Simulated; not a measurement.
# What PBE0 and B3LYP cost for ZrN3H7ClF

ZrN3H7ClF has 13 atoms, and is taken here as neutral and with spin multiplicity 1. A geometry optimisation at the B3LYP-D4/def2-SVP level (140 basis functions) needed 21 s, on 4 threads of an Arm Neoverse V2. Every run below took under a minute.

Neighbour distances at the start: Zr–F 1.97 Å, Zr–N 2.04 Å, Cl–H 1.34 Å, N–H 1.02 Å. No bond of normal length joins ZrN3H6F and HCl, which come within 2.11 Å. Geometry optimisation, computed with an electronic-structure code. Settings: def2-SVP (140 functions); core potential. B3LYP-D4 took 21 s on 4 threads of an Arm Neoverse V2. Result: energy −775.47823 hartree, dipole 2.57 D.

Neighbour distances at the start: Zr–F 1.97 Å, Zr–N 2.03 Å, Cl–H 1.33 Å, N–H 1.02 Å. No bond of normal length joins ZrN3H6F and HCl, which come within 2.11 Å. Geometry optimisation, run with an electronic-structure code. Settings: def2-SVP (140 functions); core potential. PBE0-D4 took 16 s on 4 threads of an Intel Xeon 6975P-C (Granite Rapids). Result: energy −774.98336 hartree, dipole 2.68 D.

The B3LYP-D4 run was launched with `dft run input.yaml --threads 4 --pin off --max-ram 5120MiB --backend cpu --events-out ev --progress --plain --runs-dir out`.

Times are wall-clock times, each measured once on a host shared with other jobs, which makes it rough. The program was a development build of December 2026, and later builds may differ in speed. Unless noted, its times include a search for a lower state from other starts. Results belong to these settings; their convergence is not shown here.
